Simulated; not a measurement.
# CH5AlBF at 6 levels of theory: results, times and hardware

CH5AlBF (SMILES [BH2][Al]([CH3])[F]) has 9 atoms, and is taken here as neutral and with spin multiplicity 1. A run at the CCSD(T)/def2-TZVPP level (205 basis functions) needed 59 s, on 2 threads of an Arm Neoverse V2.

Neighbour distances include: Al–F 1.66 Å, Al–C 1.95 Å, Al–B 2.12 Å, C–H 1.09 to 1.10 Å. Single points, run with an electronic-structure code. Settings: def2-TZVPP (205 functions). Hardware for each run: 2 threads of an Arm Neoverse V2.

| Method | Energy (hartree) | Correlation energy (hartree) | HOMO–LUMO gap (eV) | Wall time | Notes |
| --- | --- | --- | --- | --- | --- |
| PBE-D4 | −408.01097 | – | – | 1.9 s |  |
| r²SCAN-D4 | −408.23533 | – | – | 3.6 s |  |
| B3LYP-D4 | −408.39404 | – | – | 2.6 s |  |
| PBE0-D4 | −408.05135 | – | 5.02 | 2.6 s |  |
| ωB97M-V | −408.26408 | – | – | 9.0 s |  |
| CCSD(T) | −407.60419 | −0.66135 | – | 59 s | 8 frozen orbitals |

On like hardware and at like settings, r²SCAN-D4 took about 1.9 times as long as PBE-D4, ωB97M-V about 4.7 times and CCSD(T) about 31 times.

The CCSD(T) run was launched with `dft run in.yaml --threads 2 --pin off --events-out ev --progress --plain --max-ram 4352MiB`.

Each time is the wall time of a single run on a host shared with other jobs, which makes it rough. The program was a development build of December 2026, and later builds may differ in speed. Unless noted, its times include a search for a lower state from other starts. The results hold for the settings shown, and need not be converged.
